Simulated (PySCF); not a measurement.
# What KT3 and PBE0 cost for C4H6O2Si

C4H6O2Si (SMILES C#C[SiH2]OC(C)=O) has 13 atoms, and is taken here as neutral and with spin multiplicity 1. An NMR calculation at the PBE0/pcSseg-1 level (156 basis functions) finished in 13 s in PySCF, on 1 thread of an Arm Neoverse V2. Every run below took under five minutes.

Neighbour distances include: Si–O 1.72 Å, Si–C 1.83 Å, C–O 1.21 to 1.34 Å, C–C 1.22 to 1.50 Å. NMR calculations, run with PySCF 2.14.0 (with in-house routines). Settings: density fitting. Each run used 1 thread of an Arm Neoverse V2.
- KT3 (pcSseg-2, 343 functions): 60 s; mean C shielding 90.8 ppm, mean H shielding 28.26 ppm, HOMO–LUMO gap 5.18 eV
- PBE0 (pcSseg-1, 156 functions; also field gradients): 13 s; mean C shielding 86.7 ppm, mean H shielding 28.15 ppm, HOMO–LUMO gap 7.66 eV

No cost ratio is given, since the runs differ in settings.

Times are wall-clock times, each measured once on a host shared with other jobs, which makes it rough. The results hold for the settings shown, and need not be converged.
